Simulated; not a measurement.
What PBEsol and HSE06 cost for K8BeTa8O24

The system is a supercell of composition K8BeTa8O24. A run at the HSE06 level (41 atoms, 1×1×1 shifted k mesh) took 5.5 min, on 7 threads of an Arm Neoverse V2. Every run below took under ten minutes.

Starting cell: 41 atoms, edges of 7.971 Å, angles of 90°, 12.35 Å³ per atom. Relaxation of the atoms, computed with an electronic-structure code. Further output: populations. Settings: plane waves to 420 eV with PAW; a 1×1×1 shifted k mesh; no spin polarisation; symmetry off. PBEsol took 4.9 s on one NVIDIA GB200 GPU and 8 threads of an Arm Neoverse V2. Result: gap 0.04 eV.

Cell: 41 atoms, edges of 7.971 Å, angles of 90°, 12.35 Å³ per atom. Its atoms' positions may differ from those above. Single point with forces, populations and analysis of states, run with an electronic-structure code. Settings: plane waves to 420 eV with PAW; a 1×1×1 shifted k mesh; spin-polarised; symmetry off. HSE06 took 5.5 min on 7 threads of an Arm Neoverse V2. Result: gap 0.60 eV, largest force 0.355 eV/Å.

At one k point in this cell, the results of HSE06 may be off.

The HSE06 run was launched with:
    dft run in.yaml --threads 7 --pin off --max-ram 13300MiB --runs-dir r --events-out ev --progress --plain

Each time is the wall time of a single run on a shared host, where other jobs can slow it. Other jobs may have used the GPU too. The program was a development build of December 2026, and later builds may differ in speed. With spin, its times can include a search for a lower state. Gaps lie between the cell's highest filled and lowest empty level on the k mesh. The 1×1×1 mesh is coarse, and a denser one would cost more. Some runs may not have reached the lowest state. Results belong to these settings; their convergence is not shown here.
